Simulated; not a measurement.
# How long does G₀W₀@HSE06 take for ZrO2?

The system is a crystal of composition ZrO2. A run at the G₀W₀@HSE06 level (6 atoms, 4×4×4 k mesh) finished in 56 s, on one NVIDIA H100 GPU and 2 threads of an AMD EPYC 7R13 (Zen 3). Every run below took under five minutes.

Cell: 6 atoms, space group I4_1/amd, edges of 6.053 Å, angles of 141.3°, 141.3° and 55.9°, 14.36 Å³ per atom. Single points, run with an electronic-structure code. Settings: no spin polarisation.

| Method | Basis | k mesh | Gap (eV) | Pressure (GPa) | Largest force (eV/Å) | Wall time | Hardware | Notes |
| --- | --- | --- | --- | --- | --- | --- | --- | --- |
| PBE | PAW, 420 eV | 6×6×6 | 3.94 | 2.6 | 0.018 | 4.1 s | 1 thread, Arm Neoverse V1 | also forces and stress |
| r²SCAN | PAW, 500 eV | 6×6×6 | 4.49 | −0.1 | 0.031 | 12 s | 1 thread, Arm Neoverse V1 | also forces and stress |
| HSE06 | PAW, 420 eV | 6×6×6 | 5.55 | −2.0 | 0.128 | 77 s | 1 × NVIDIA H100 + 2 threads, AMD EPYC 7R13 (Zen 3) | also forces, stress and bands on a path |
| PBE0 | PAW, 420 eV | 6×6×6 | 6.30 | −2.0 | 0.125 | 82 s | 1 × NVIDIA H100 + 2 threads, AMD EPYC 7R13 (Zen 3) | also forces, stress, bands on a path and fields on a grid |
| G₀W₀@HSE06 | PAW, 420 eV | 4×4×4 | 6.18 | – | – | 56 s | 1 × NVIDIA H100 + 2 threads, AMD EPYC 7R13 (Zen 3) | 195 empty bands; screening to 100 eV; contour deformation |
| G₀W₀@PBEsol | PAW, 420 eV | 4×4×4 | 5.72 | – | – | 19 s | 1 × NVIDIA H100 + 2 threads, AMD EPYC 7R13 (Zen 3) | 433 empty bands; screening to 170 eV; contour deformation |

No ratio to PBE is drawn for the higher levels, since the runs differ in hardware or settings. The gap is 1.61 eV wider with HSE06 than with PBE. The 6.18 eV of G₀W₀@HSE06 is a quasiparticle gap; its starting point has 5.54 eV.

The starting cell is the same as above. Relaxations of cell and atoms, run with an electronic-structure code. Settings: no spin polarisation.

| Method | Basis | k mesh | Relaxed volume (Å³/atom) | Gap (eV) | Wall time | Hardware | Notes |
| --- | --- | --- | --- | --- | --- | --- | --- |
| PBE | all-electron LAPW | 7×7×7 | 14.57 | 3.91 | 80 s | 4 threads, Intel Xeon at 2.5 GHz (Skylake/Cascade Lake) |  |
| r²SCAN | PAW, 500 eV | 8×8×8 | 14.36 | 4.49 | 74 s | 1 thread, Arm Neoverse V1 | also fields on a grid |

No ratio is drawn from the two times, since the runs differ in hardware and settings.

The r²SCAN (relaxation) run was launched with `dft run input.yaml --threads 1 --pin off --max-ram 2560MiB --backend cpu --events-out ev --progress --plain --runs-dir out`.

Each time is the wall time of a single run on a shared host, where other jobs can slow it. Other jobs may have used the GPU too. The program was a development build of December 2026, and later builds may differ in speed. Gaps are read on the k mesh, which can miss the band edges. Results belong to these settings; their convergence is not shown here.
